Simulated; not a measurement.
# The cost of calculations on Cs2PdI2Br4

The system is a crystal of composition Cs2PdI2Br4. A run at the HSE06 level (9 atoms, 4×4×4 k mesh) finished in 2.9 min, on one NVIDIA H100 GPU and 2 threads of an AMD EPYC 7R13 (Zen 3). Every run below took under five minutes.

Cell: 9 atoms, space group I4/mmm, edges of 7.556 Å, angles of 110.9°, 110.9° and 106.6°, 36.82 Å³ per atom. Single points with forces, stress and bands on a path, computed with an electronic-structure code. Settings: a 4×4×4 k mesh; no spin polarisation.

| Method | Basis | Gap (eV) | Pressure (GPa) | Largest force (eV/Å) | Wall time | Hardware | Notes |
| --- | --- | --- | --- | --- | --- | --- | --- |
| PBE | PAW, 420 eV | 0.67 | 0.8 | 0.106 | 21 s | 2 threads, AMD EPYC 7R13 (Zen 3) |  |
| r²SCAN | PAW, 500 eV | 0.85 | 0.0 | 0.001 | 18 s | 2 threads, AMD EPYC 7R13 (Zen 3) | also fields on a grid |
| HSE06 | PAW, 420 eV | 1.44 | 0.0 | 0.524 | 2.9 min | 1 × NVIDIA H100 + 2 threads, AMD EPYC 7R13 (Zen 3) | also fields on a grid |
| PBE0 | PAW, 420 eV | 2.11 | −0.1 | 0.612 | 2.6 min | 1 × NVIDIA H100 + 2 threads, AMD EPYC 7R13 (Zen 3) |  |

No ratio to PBE is drawn for r²SCAN, HSE06 or PBE0, since the runs differ in hardware or settings. From PBE to HSE06 the gap goes from 0.67 to 1.44 eV.

Starting cell: 9 atoms, space group I4/mmm, edges of 7.670 Å, angles of 110.9°, 110.9° and 106.6°, 38.53 Å³ per atom. Relaxation of cell and atoms, computed with an electronic-structure code. Settings: plane waves to 500 eV with PAW; a 4×4×4 k mesh; no spin polarisation. r²SCAN took 72 s on 2 threads of an AMD EPYC 7R13 (Zen 3). Result: relaxed volume 36.82 Å³/atom, gap 0.85 eV.

The r²SCAN (relaxation) run was launched with `dft run input.yaml --threads 2 --pin off --max-ram 20275MiB --backend cpu --events-out ev --progress --plain --runs-dir out`.

Times are wall-clock times, each measured once on a host shared with other jobs, which makes it rough. Other jobs may have used the GPU too. The times of the program are those of a development build of December 2026. Gaps are read on the k mesh, which can miss the band edges. Results belong to these settings; their convergence is not shown here.
